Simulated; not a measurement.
# Timings for LiHTeO4: PBE, r²SCAN and more

The system is a crystal of composition LiHTeO4. A run at the r²SCAN level (14 atoms, 5×4×5 k mesh) finished in 57 s, on 1 thread of an Intel Xeon Platinum 8488C (Sapphire Rapids). Every run below took under a minute.

Cell: 14 atoms, space group Pm, edges of 4.997, 6.130 and 5.108 Å, angles of 90°, 100.9° and 90°, 10.97 Å³ per atom. Single points with forces, stress, populations and field gradients, run with an electronic-structure code. Settings: a 5×4×5 k mesh; no spin polarisation. Each one ran with 1 thread of an Intel Xeon Platinum 8488C (Sapphire Rapids).
- PBE (plane waves to 420 eV with PAW): 37 s; gap 1.69 eV, pressure 0.1 GPa, largest force 0.157 eV/Å
- PBEsol (plane waves to 420 eV with PAW): 39 s; gap 1.61 eV, pressure −3.7 GPa, largest force 0.453 eV/Å
- r²SCAN (plane waves to 500 eV with PAW): 57 s; gap 2.21 eV, pressure −6.0 GPa, largest force 0.586 eV/Å

No ratio to PBE is drawn for r²SCAN, since the runs differ in settings.

The r²SCAN run was launched with `dft run input.yaml --threads 1 --pin off --max-ram 2560MiB --backend cpu --events-out ev --progress --plain --runs-dir out`.

Each time is the wall time of a single run on a host shared with other jobs, which makes it rough. The times of the program are those of a development build of December 2026. Gaps are read on the k mesh, which can miss the band edges. The results hold for the settings shown, and need not be converged.
